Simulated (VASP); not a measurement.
How long does r²SCAN take for PtSe2?

The system is a crystal of composition PtSe2. A relaxation of cell and atoms at the r²SCAN level (6 atoms, 4×4×6 k mesh) finished in 8.2 min in VASP, with 1 MPI rank on an Intel Xeon 6975P-C (Granite Rapids). Every run below took under ten minutes.

Starting cell: 6 atoms, space group P4_2/mnm, edges of 5.801, 5.801 and 4.009 Å, angles of 90°, 22.48 Å³ per atom. Relaxations of cell and atoms, computed with VASP 6.6.1. Settings: plane waves to 600 eV with PAW (Pt, Se); a 4×4×6 k mesh; no spin polarisation.

Method  Relaxed volume (Å³/atom)  Gap (eV)  Wall time  Hardware
LDA     21.11                     none      9.8 min    1 MPI rank, Intel Xeon Platinum 8259CL (Cascade Lake)
PBEsol  21.51                     none      5.2 min    1 MPI rank, AMD EPYC 9R45 (Zen 5)
r²SCAN  21.92                     none      8.2 min    1 MPI rank, Intel Xeon 6975P-C (Granite Rapids)

No ratio to LDA is drawn for r²SCAN, since the runs differ in hardware and settings. The cell relaxes to 21.92 Å³ per atom with r²SCAN, against 21.11 with LDA. The time of r²SCAN includes a first step with PBE, which took 30 s.

Each step of the r²SCAN run was launched with:
    mpirun -np 1 vasp_std > vasp.out

Times are wall-clock times, each measured once on a host shared with other jobs, which makes it rough. The results hold for the settings shown, and need not be converged.
